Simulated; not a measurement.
# The cost of calculations on K5Na3Cl8

The system is a periodic cell of composition K5Na3Cl8. A run at the HSE06 level (64 atoms, 1×1×1 k mesh) needed 16 s, on one NVIDIA GB200 GPU and 8 threads of an Arm Neoverse V2. Every run below took under a minute.

Cell: 64 atoms, space group P1, edges of 12.058 Å, angles of 90°, 27.39 Å³ per atom. Single point with forces, populations and analysis of states, computed with an electronic-structure code. Settings: plane waves to 420 eV with PAW; a 1×1×1 k mesh; no spin polarisation. HSE06 took 16 s on one NVIDIA GB200 GPU and 8 threads of an Arm Neoverse V2. Result: gap 6.43 eV, largest force 0.034 eV/Å.

Starting cell: 64 atoms, space group P1, edges of 11.998 Å, angles of 90°, 26.99 Å³ per atom. Relaxation of the atoms and part of the cell, run with an electronic-structure code. Further output: populations. Settings: plane waves to 420 eV with PAW; a 1×1×1 shifted k mesh; no spin polarisation; symmetry off. PBEsol took 4.5 s on one NVIDIA GB200 GPU and 8 threads of an Arm Neoverse V2. Result: relaxed volume 27.39 Å³/atom, gap 5.39 eV.

The HSE06 run was launched with `dft run in.yaml --threads 8 --pin off --max-ram 118750MiB --runs-dir r --events-out ev --progress --plain --backend cuda --devices 0, --max-vram 170GiB`.

Times are wall-clock times, each measured once on a host shared with other jobs, which makes it rough. Other jobs may have used the GPU too. The times of the program are those of a development build of December 2026. Gaps are read on the k mesh, which can miss the band edges. The results hold for the settings shown, and need not be converged.
